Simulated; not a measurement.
# Timings for BSi53H: PBE, HSE06 and more

The system is a supercell of composition BSi53H. A run at the HSE06 level (55 atoms, 1×1×1 shifted k mesh) needed 29 s, on 8 threads of an Intel Xeon 6975P-C (Granite Rapids), building on an earlier run. Every run below took under a minute.

Cell: 55 atoms, edges of 11.603 Å, angles of 60°, 20.08 Å³ per atom. Single points with forces, run with an electronic-structure code. Settings: no spin polarisation. Each one ran with 8 threads of an Intel Xeon 6975P-C (Granite Rapids).

| Method | Basis | k mesh | Gap (eV) | Largest force (eV/Å) | Wall time | Notes |
| --- | --- | --- | --- | --- | --- | --- |
| PBE | PAW (an earlier set), 420 eV | 2×2×2 shifted | 0.72 | 0.006 | 5.6 s | started from an earlier run; also populations and analysis of states |
| r²SCAN | PAW (an earlier set), 500 eV | 2×2×2 shifted | 0.90 | 0.158 | 13 s |  |
| HSE06 | PAW (an earlier set), 420 eV | 1×1×1 shifted | – | 0.226 | 29 s | started from an earlier run; also populations and analysis of states |

No ratio to PBE is drawn for r²SCAN or HSE06, since the runs differ in settings. At one k point in this cell, the results of HSE06 may be off.

The HSE06 run was launched with `dft run input.yaml --threads 8 --pin off --max-ram 18841MiB --backend cpu --events-out ev --progress --plain --runs-dir out`.

Each time is the wall time of a single run on a shared host, where other jobs can slow it. The program was a development build of December 2026, and later builds may differ in speed. Gaps lie between the cell's highest filled and lowest empty level on the k mesh. The results hold for the settings shown, and need not be converged.
